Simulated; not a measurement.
# ZrHSF3: results and run times by method

ZrHSF3 has 6 atoms, and is taken here with a charge of +1 and with spin multiplicity 2. A run at the CCSD(T)/def2-SVP level (96 basis functions) needed 5.1 min, on 1 thread of an Arm Neoverse V1. Every run below took under ten minutes.

Neighbour distances: Zr–S 2.44 Å, Zr–F 1.89 Å, S–H 1.35 Å. Single points, computed with an electronic-structure code. Settings: def2-SVP (96 functions); unrestricted; core potential. Each one ran with 1 thread of an Arm Neoverse V1.

| Method | Energy (hartree) | Correlation energy (hartree) | Wall time | Notes |
| --- | --- | --- | --- | --- |
| PBE | −744.50729 | – | 28 s |  |
| SVWN5 | −741.56924 | – | 14 s |  |
| r²SCAN | −744.81404 | – | 74 s |  |
| HF | −742.53649 | – | 11 s |  |
| PBE0 | −744.49629 | – | 35 s |  |
| MP2 | −743.45397 | −0.91748 | 9.0 s | 8 frozen orbitals |
| CCSD(T) | −743.49336 | −0.95687 | 5.1 min | 8 frozen orbitals |

No ratio to PBE is drawn for the higher levels, because of different settings or searches for a lower state. MP2 gives 96 % of the correlation energy of CCSD(T).

The CCSD(T) run was launched with `dft run run.yaml --threads 1 --pin off --max-ram 2610MiB --events-out events.jsonl --progress --plain --runs-dir runs`.

Times are wall-clock times, each measured once on a shared host, where other jobs can slow it. The times of the program are those of a development build of December 2026. Unless noted, its times include a search for a lower state from other starts. Results belong to these settings; their convergence is not shown here.
